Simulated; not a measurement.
# How long does CCSD(T) take for Li2Cl2?

Li2Cl2 has 4 atoms, and is taken here with a charge of +1 and with spin multiplicity 2. A run at the CCSD(T)/def2-TZVPP level (122 basis functions) needed 26 s, on 4 threads of an Arm Neoverse N1, building on an earlier run.

Neighbour distances: Li–Cl 2.17 to 2.30 Å. Single points, run with an electronic-structure code. Settings: unrestricted; no search from other starts; started from an earlier run. Each one ran with 4 threads of an Arm Neoverse N1.

| Method | Basis | Energy (hartree) | Correlation energy (hartree) | Wall time | Notes |
| --- | --- | --- | --- | --- | --- |
| PBE-D4 | def2-TZVP (102 functions) | −934.91002 | – | 9.0 s | also forces |
| r²SCAN-D4 | def2-TZVP (102 functions) | −935.26336 | – | 26 s |  |
| CAM-B3LYP-D4 | def2-TZVP (102 functions) | −935.34020 | – | 8.0 s |  |
| PBE0-D4 | def2-TZVP (102 functions) | −934.99086 | – | 8.0 s |  |
| PBE-QIDH | def2-TZVP (102 functions) | −934.83120 | – | 19 s | 10 frozen orbitals |
| CCSD(T) | def2-TZVPP (122 functions) | −934.33211 | −0.48587 | 26 s | 10 frozen orbitals |

No ratio to PBE-D4/def2-TZVP is drawn for the higher levels, since the runs differ in settings.

The CCSD(T)/def2-TZVPP run was launched with `dft run in.yaml --threads 4 --pin off --events-out ev --progress --plain --max-ram 3916MiB`.

Each time is the wall time of a single run on a host shared with other jobs, which makes it rough. The program was a development build of December 2026, and later builds may differ in speed. The results hold for the settings shown, and need not be converged.
